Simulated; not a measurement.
# The cost of calculations on C2H4AuN

C2H4AuN has 8 atoms, and is taken here with a charge of −1 and with spin multiplicity 2. A run at the PBE0-D4/def2-TZVPD level (190 basis functions) took 15 s, on 4 threads of an Arm Neoverse V1, building on an earlier run. Every run below took under a minute.

Neighbour distances include: Au–N 2.12 Å, C–N 1.15 Å, C–C 1.45 Å, Au–H 1.58 Å. Single points, run with an electronic-structure code. Settings: def2-TZVPD (190 functions); unrestricted; no search from other starts; core potential; started from an earlier run. Each run used 4 threads of an Arm Neoverse V1.
- PBE-D4: 22 s; energy −269.02996 hartree
- r²SCAN-D4: 30 s; energy −269.12851 hartree
- PBE0-D4: 15 s; energy −268.98222 hartree

No ratio to PBE-D4 is drawn for r²SCAN-D4 or PBE0-D4, because of a start from an earlier run. The highest filled level lies above zero in at least one run, where the extra charge is then held only by the finite basis.

The PBE0-D4 run was launched with `dft run in.yaml --threads 4 --pin off --events-out ev --progress --plain --max-ram 3916MiB`.

Times are wall-clock times, each measured once on a host shared with other jobs, which makes it rough. The times of the program are those of a development build of December 2026. Results belong to these settings; their convergence is not shown here.
